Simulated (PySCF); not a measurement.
# What LDA and PBE0 cost for CH4BrClGeN

CH4BrClGeN (SMILES C[NH][Ge-]([Cl])[Br]) has 9 atoms, and is taken here with a charge of −1 and with spin multiplicity 1. An NMR calculation at the PBE0/pcSseg-1 level (160 basis functions) took 21 s in PySCF, on 1 thread of an Arm Neoverse V2. Every run below took under a minute.

Neighbour distances include: Ge–Br 2.47 Å, Ge–Cl 2.39 Å, Ge–N 1.93 Å, C–N 1.44 Å. NMR calculations, computed with PySCF 2.14.0 (with in-house routines). Settings: density fitting. Hardware for each run: 1 thread of an Arm Neoverse V2.
- LDA (def2-TZVP, 219 functions; continuum solvent, chloroform): 13 s; mean C shielding 153.5 ppm, mean H shielding 28.69 ppm, HOMO–LUMO gap 3.94 eV
- B97-D (def2-SVP, 130 functions; also field gradients and a triplet excitation): 17 s; mean C shielding 159.1 ppm, mean H shielding 29.79 ppm, HOMO–LUMO gap 4.24 eV
- PBE0 (pcSseg-1, 160 functions; also field gradients and fields on a grid): 21 s; mean C shielding 154.6 ppm, mean H shielding 29.50 ppm, HOMO–LUMO gap 6.06 eV

No ratio to LDA/def2-TZVP is drawn for PBE0/pcSseg-1, since the runs differ in settings.

Each time is the wall time of a single run on a shared host, where other jobs can slow it. The results hold for the settings shown, and need not be converged.
